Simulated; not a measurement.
# Hf2O4: results and run times by method

Hf2O4 has 6 atoms, and is taken here as neutral and with spin multiplicity 5, which need not be its ground state. A run at the B2PLYP/def2-TZVP level (204 basis functions) took 17 s, on 4 threads of an Arm Neoverse V2, building on an earlier run. Every run below took under a minute.

Neighbour distances: Hf–Hf 2.97 Å, Hf–O 1.98 to 2.03 Å. Single points, computed with an electronic-structure code. Settings: def2-TZVP (204 functions); unrestricted; no search from other starts; core potential; started from an earlier run. Each run used 4 threads of an Arm Neoverse V2.
- PBE-D4: 9.0 s; energy −396.89593 hartree
- r²SCAN-D4: 24 s; energy −397.07012 hartree
- LC-ωPBE: 14 s; energy −396.99114 hartree
- PBE0-D4: 15 s; energy −396.81062 hartree
- B2PLYP (4 frozen orbitals): 17 s; energy −396.74412 hartree

No ratio to PBE-D4 is drawn for the higher levels, because of a start from an earlier run.

The B2PLYP run was launched with `dft run in.yaml --threads 4 --pin off --events-out ev --progress --plain --max-ram 4787MiB`.

Times are wall-clock times, each measured once on a host shared with other jobs, which makes it rough. The times of the program are those of a development build of December 2026. The results hold for the settings shown, and need not be converged.
